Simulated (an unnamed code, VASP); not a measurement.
# Mg3Pt4S8I6: results and run times by method

The system is an interface cell of composition Mg3Pt4S8I6. A run at the r²SCAN+rVV10 level (21 atoms, 6×6×1 k mesh) finished in 3.8 h in VASP, with 1 MPI rank on an AMD EPYC (Zen 5).

Cell: 21 atoms, edges of 7.123, 7.123 and 24.060 Å, angles of 90°, 90° and 120°. Single point with forces and stress, run with VASP 6.6.1. Settings: plane waves to 580 eV with PAW (I, Mg, Pt, S); a 6×6×1 k mesh; no spin polarisation. r²SCAN+rVV10 took 3.8 h with 1 MPI rank on an AMD EPYC (Zen 5). Result: gap 1.94 eV, largest force 0.014 eV/Å.

The time of r²SCAN+rVV10 includes a first step with PBE, which took 53 min.

The cell is the same as above. Single point with forces, run with the unnamed code. Settings: plane waves to 420 eV with PAW (an earlier set); a 6×6×1 k mesh; no spin polarisation. PBE result: gap 1.74 eV, largest force 0.134 eV/Å.

Each step of the r²SCAN+rVV10 run was launched with `mpirun -np 1 vasp_std > vasp.out`.

Each time is the wall time of a single run on a shared host, where other jobs can slow it. The unnamed code was a development build of December 2026. Gaps lie between the cell's highest filled and lowest empty level on the k mesh. Results belong to these settings; their convergence is not shown here.
